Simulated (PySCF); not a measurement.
# Timings for C7H10Si: PW91 and PBE0

C7H10Si (SMILES C=C1C=CC(C[SiH3])=C1) has 18 atoms, and is taken here as neutral and with spin multiplicity 1. A TDDFT calculation at the PBE0/def2-SVPD level (244 basis functions) needed 49 s in PySCF, on 1 thread of an Arm Neoverse V2. Every run below took under a minute.

Neighbour distances: Si–C 1.91 Å, C–C 1.34 to 1.48 Å, Si–H 1.46 Å, C–H 1.07 to 1.09 Å. TDDFT calculations with polarisability, computed with PySCF 2.14.0 (with in-house routines). Settings: def2-SVPD (244 functions); density fitting. Each one ran with 1 thread of an Arm Neoverse V2.

| Method | Lowest singlet excitation (eV) | HOMO–LUMO gap (eV) | Wall time | Notes |
| --- | --- | --- | --- | --- |
| PW91 | 2.94 | 2.53 | 36 s | 1 singlet and 2 triplets; continuum solvent, tetrahydrofuran |
| PBE0 | 3.29 | 4.34 | 49 s | 6 singlets and 2 triplets |

No cost ratio is given, since the runs differ in settings.

Times are wall-clock times, each measured once on a host shared with other jobs, which makes it rough. Results belong to these settings; their convergence is not shown here.
